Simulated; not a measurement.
# Ga47GeHO72: results and run times by method

The system is a supercell of composition Ga47GeHO72. A run at the HSE06 level (121 atoms, 1×1×1 shifted k mesh) needed 54 s, on one NVIDIA GB200 GPU and 8 threads of an Arm Neoverse V2.

Cell: 121 atoms, edges of 12.277, 9.142 and 11.621 Å, angles of 90°, 103.7° and 90°, 10.47 Å³ per atom. Single points with forces, populations and analysis of states, run with an electronic-structure code. Settings: a 1×1×1 shifted k mesh; no spin polarisation; symmetry off. Hardware for each run: one NVIDIA GB200 GPU and 8 threads of an Arm Neoverse V2.
- r²SCAN (plane waves to 500 eV with PAW): 6.7 s; gap 2.71 eV, largest force 0.314 eV/Å
- HSE06 (plane waves to 420 eV with PAW): 54 s; gap 3.66 eV, largest force 0.493 eV/Å

No ratio is drawn from the two times, since the runs differ in settings.

The HSE06 run was launched with `dft run in.yaml --threads 8 --pin off --max-ram 118750MiB --runs-dir r --events-out ev --progress --plain --backend cuda --devices 0, --max-vram 170GiB`.

Each time is the wall time of a single run on a shared host, where other jobs can slow it. Other jobs may have used the GPU too. The program was a development build of December 2026, and later builds may differ in speed. Gaps lie between the cell's highest filled and lowest empty level on the k mesh. Results belong to these settings; their convergence is not shown here.
